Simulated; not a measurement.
What r²SCAN and CCSD(T) cost for C4H6BrF3

C4H6BrF3 (SMILES CC(F)(Br)CC(F)F) has 14 atoms, and is taken here as neutral and with spin multiplicity 1. A run at the CCSD(T)/def2-SVP level (160 basis functions) took 66 s, on 4 threads of an Arm Neoverse V2. Every run below took under five minutes.

Neighbour distances: C–Br 1.98 Å, C–F 1.35 to 1.36 Å, C–C 1.51 to 1.52 Å, C–H 1.10 Å. Single points, computed with an electronic-structure code. Hardware for each run: 4 threads of an Arm Neoverse V2.

Method   Basis                       Energy (hartree)  Correlation energy (hartree)  Wall time  Notes
MP2      def2-TZVPP (349 functions)  −3027.59269       −1.69886                      9.9 s      16 frozen orbitals
CCSD(T)  def2-SVP (160 functions)    −3026.45017       −1.41980                      66 s       16 frozen orbitals

No ratio is drawn from the two times, since the runs differ in settings.

Another geometry was used too. Neighbour distances: C–Br 1.99 Å, C–F 1.35 to 1.36 Å, C–C 1.51 to 1.53 Å, C–H 1.09 to 1.10 Å. Single point, run with an electronic-structure code. Settings: def2-SVP (160 functions); no search from other starts. r²SCAN-D4 took 2.0 s on 4 threads of an Arm Neoverse V2. Result: energy −3028.84633 hartree.

The CCSD(T)/def2-SVP run was launched with:
    dft run input.yaml --threads 4 --pin off --max-ram 7830MiB --events-out events.jsonl --progress --plain --runs-dir runs

Times are wall-clock times, each measured once on a host shared with other jobs, which makes it rough. The times of the program are those of a development build of December 2026. Unless noted, its times include a search for a lower state from other starts. Results belong to these settings; their convergence is not shown here.
